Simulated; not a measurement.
# What r²SCAN and CCSD(T) cost for C4H6OSeSi

C4H6OSeSi (SMILES [SiH3]Oc1cc[se]c1) has 13 atoms, and is taken here as neutral and with spin multiplicity 1. A run at the CCSD(T)/def2-SVP level (150 basis functions) finished in 41 s, on 4 threads of an Arm Neoverse V1. Every run below took under a minute.

Neighbour distances include: C–Se 1.87 Å, Si–O 1.68 Å, C–O 1.36 Å, C–C 1.37 to 1.44 Å. Single points, computed with an electronic-structure code. Each run used 4 threads of an Arm Neoverse V1.
- MP2 (def2-TZVPP, 329 functions; 19 frozen orbitals): 12 s; energy −2919.96769 hartree, correlation energy −1.26551 hartree
- CCSD(T) (def2-SVP, 150 functions; 19 frozen orbitals): 41 s; energy −2919.15484 hartree, correlation energy −1.12197 hartree

No ratio is drawn from the two times, since the runs differ in settings.

Another geometry was used too. Neighbour distances include: C–Se 1.85 Å, Si–O 1.63 Å, C–O 1.34 Å, C–C 1.35 to 1.42 Å. Single point, computed with an electronic-structure code. Settings: def2-SVP (150 functions); no search from other starts. r²SCAN-D4 took 2.3 s on 4 threads of an Arm Neoverse V1. Result: energy −2921.58592 hartree.

The CCSD(T)/def2-SVP run was launched with `dft run input.yaml --threads 4 --pin off --max-ram 7830MiB --events-out events.jsonl --progress --plain --runs-dir runs`.

Times are wall-clock times, each measured once on a shared host, where other jobs can slow it. The times of the program are those of a development build of December 2026. Unless noted, its times include a search for a lower state from other starts. Results belong to these settings; their convergence is not shown here.
